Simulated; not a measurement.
C4H5Ga at 2 levels of theory: results, times and hardware

C4H5Ga has 10 atoms, and is taken here as neutral and with spin multiplicity 1. A run at the r²SCAN-D4/def2-SVP level (113 basis functions) needed 1.6 s, on 2 threads of an Intel Xeon Platinum 8488C (Sapphire Rapids).

Neighbour distances: Ga–C 2.21 Å, C–C 1.46 to 1.66 Å, C–H 1.09 to 1.12 Å. Single points, computed with an electronic-structure code. Each run used 2 threads of an Intel Xeon Platinum 8488C (Sapphire Rapids).

Method     Basis                     Energy (hartree)  Wall time  Notes
r²SCAN-D4  def2-SVP (113 functions)  −2079.67203       1.6 s      no search from other starts
HF         STO-3G (43 functions)     −2053.14102       0.80 s

No ratio is drawn from the two times, since the runs differ in settings.

The r²SCAN-D4/def2-SVP run was launched with:
    dft run input.yaml --threads 2 --pin off --max-ram 4350MiB --events-out events.jsonl --progress --plain --runs-dir runs

Times are wall-clock times, each measured once on a shared host, where other jobs can slow it. The times of the program are those of a development build of December 2026. Unless noted, its times include a search for a lower state from other starts. Results belong to these settings; their convergence is not shown here.
